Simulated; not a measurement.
# CH2ClFSi: results and run times by method

CH2ClFSi has 6 atoms, and is taken here as neutral and with spin multiplicity 1. A run at the CCSD(T)/def2-TZVPP level (174 basis functions) took 48 s, on 2 threads of an Arm Neoverse V1. Every run below took under a minute.

Neighbour distances include: Si–Cl 2.52 Å, Si–C 1.75 Å, C–F 1.39 Å, Cl–H 1.31 Å. Single points, computed with an electronic-structure code. Settings: def2-TZVPP (174 functions). Each one ran with 2 threads of an Arm Neoverse V1.

| Method | Energy (hartree) | Correlation energy (hartree) | HOMO–LUMO gap (eV) | Wall time | Notes |
| --- | --- | --- | --- | --- | --- |
| PBE-D4 | −888.36090 | – | – | 2.2 s |  |
| r²SCAN-D4 | −888.70754 | – | – | 4.9 s |  |
| B3LYP-D4 | −888.87578 | – | – | 3.2 s |  |
| PBE0-D4 | −888.41651 | – | 4.51 | 3.3 s |  |
| ωB97M-V | −888.74893 | – | – | 10 s |  |
| CCSD(T) | −887.65932 | −0.79160 | – | 48 s | 12 frozen orbitals |

At the same numerical settings on the same kind of machine, r²SCAN-D4 took about 2.2 times as long as PBE-D4, ωB97M-V about 4.5 times and CCSD(T) about 22 times.

The CCSD(T) run was launched with `dft run in.yaml --threads 2 --pin off --events-out ev --progress --plain --max-ram 4352MiB`.

Times are wall-clock times, each measured once on a shared host, where other jobs can slow it. The times of the program are those of a development build of December 2026. Unless noted, its times include a search for a lower state from other starts. The results hold for the settings shown, and need not be converged.
